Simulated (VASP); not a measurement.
# The cost of calculations on NbNS

The system is a crystal of composition NbNS. A run at the r²SCAN level (6 atoms, 3×3×2 k mesh) needed 1.9 min in VASP, with 1 MPI rank on an Intel Xeon (Emerald Rapids). Every run below took under five minutes.

Cell: 6 atoms, space group P4/nmm, edges of 3.592, 3.592 and 6.122 Å, angles of 90°, 13.17 Å³ per atom. Single points with forces and stress, computed with VASP 6.6.1. Settings: no spin polarisation.

| Method | Basis | k mesh | Gap (eV) | Pressure (GPa) | Largest force (eV/Å) | Wall time | Hardware | Notes |
| --- | --- | --- | --- | --- | --- | --- | --- | --- |
| PBE | PAW (N, Nb_sv, S), 600 eV | 10×10×6 | none | −3.8 | 0.477 | 3.3 min | 1 MPI rank, AMD EPYC (Zen 5) | also fields on a grid |
| r²SCAN | PAW (N, Nb_sv, S), 660 eV | 3×3×2 | none | −5.0 | 0.636 | 1.9 min | 1 MPI rank, Intel Xeon (Emerald Rapids) |  |

No cost ratio is given, since the runs differ in hardware and settings. The time of r²SCAN includes a first step with PBE, which took 27 s.

Each step of the r²SCAN run was launched with `mpirun -np 1 vasp_std > vasp.out`.

Times are wall-clock times, each measured once on a shared host, where other jobs can slow it. The 3×3×2 mesh is coarse, and a denser one would cost more. Results belong to these settings; their convergence is not shown here.
